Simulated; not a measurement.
MgSiNH6Cl: results and run times by method

MgSiNH6Cl has 10 atoms, and is taken here as neutral and with spin multiplicity 1. A run at the CCSD(T)/def2-TZVPP level (231 basis functions) finished in 2.5 min, on 4 threads of an Intel Xeon at 2.5 GHz. Every run below took under five minutes.

Neighbour distances include: Mg–Cl 2.19 Å, Mg–Si 2.89 Å, Mg–N 1.97 Å, Si–H 1.49 to 1.50 Å. The geometry comes from a search for a transition state. Single points, run with an electronic-structure code. Each one ran with 4 threads of an Intel Xeon at 2.5 GHz.

Method     Basis                       Energy (hartree)  Correlation energy (hartree)  HOMO–LUMO gap (eV)  Wall time  Notes
BLYP-D4    def2-TZVPP (231 functions)  −1008.21320       –                             –                   3.4 s
PBE-D4     def2-TZVPP (231 functions)  −1007.69566       –                             –                   3.7 s
B97M-V     def2-TZVPP (231 functions)  −1007.98010       –                             –                   12 s
r²SCAN-D4  def2-TZVPP (231 functions)  −1008.11545       –                             –                   6.5 s
HF         STO-3G (38 functions)       −994.57204        –                             –                   0.41 s
B3LYP-D4   def2-TZVPP (231 functions)  −1008.30353       –                             –                   5.5 s
PBE0-D4    def2-TZVPP (231 functions)  −1007.78341       –                             5.57                6.0 s
ωB97M-V    def2-TZVPP (231 functions)  −1008.12709       –                             –                   13 s
PBE-QIDH   def2-TZVPP (231 functions)  −1007.56625       –                             –                   9.6 s      12 frozen orbitals
MP2        def2-QZVPP (440 functions)  −1006.95828       −0.86136                      –                   33 s       12 frozen orbitals
RPA@PBE    def2-TZVPP (231 functions)  −1007.31030       −1.29675                      –                   7.5 s      12 frozen orbitals
CCSD(T)    def2-TZVPP (231 functions)  −1006.91834       −0.85596                      –                   2.5 min    12 frozen orbitals

With matching settings and hardware, PBE-QIDH/def2-TZVPP took about 2.6 times as long as PBE-D4/def2-TZVPP, RPA@PBE/def2-TZVPP about 2.0 times and CCSD(T)/def2-TZVPP about 40 times. No ratio to PBE-D4/def2-TZVPP is drawn for MP2/def2-QZVPP, since the runs differ in settings.

The CCSD(T)/def2-TZVPP run was launched with:
    dft run in.yaml --threads 4 --pin off --events-out ev --progress --plain --max-ram 9574MiB

Each time is the wall time of a single run on a shared host, where other jobs can slow it. The times of the program are those of a development build of December 2026. Unless noted, its times include a search for a lower state from other starts. Results belong to these settings; their convergence is not shown here.
